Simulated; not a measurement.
# Ga32SiSb31: results and run times by method

The system is a supercell of composition Ga32SiSb31 with a charge of +1 per cell. A run at the HSE06 level (64 atoms, 1×1×1 shifted k mesh) took 2.0 min, on one NVIDIA GB200 GPU and 8 threads of an Arm Neoverse V2.

Cell: 64 atoms, edges of 12.227 Å, angles of 90°, 28.56 Å³ per atom. Single point with forces, populations and analysis of states, run with an electronic-structure code. Settings: plane waves to 420 eV with PAW; a 1×1×1 shifted k mesh; spin-polarised; symmetry off. HSE06 took 2.0 min on one NVIDIA GB200 GPU and 8 threads of an Arm Neoverse V2. Result: largest force 0.041 eV/Å.

At one k point in this cell, the results of HSE06 may be off.

Starting cell: 64 atoms, edges of 12.227 Å, angles of 90°, 28.56 Å³ per atom. Its atoms' positions may differ from those above. Relaxation of the atoms, computed with an electronic-structure code. Further output: populations. Settings: plane waves to 420 eV with PAW; a 1×1×1 shifted k mesh; no spin polarisation; symmetry off. PBEsol took 9.7 s on one NVIDIA GB300 GPU and 8 threads of an Arm Neoverse V2. Result: gap 0.02 eV.

The HSE06 run was launched with `dft run in.yaml --threads 8 --pin off --max-ram 118750MiB --runs-dir r --events-out ev --progress --plain --backend cuda --devices 0, --max-vram 170GiB`.

Times are wall-clock times, each measured once on a host shared with other jobs, which makes it rough. Other jobs may have used the GPU too. The program was a development build of December 2026, and later builds may differ in speed. With spin, its times can include a search for a lower state. Gaps lie between the cell's highest filled and lowest empty level on the k mesh. Results belong to these settings; their convergence is not shown here.
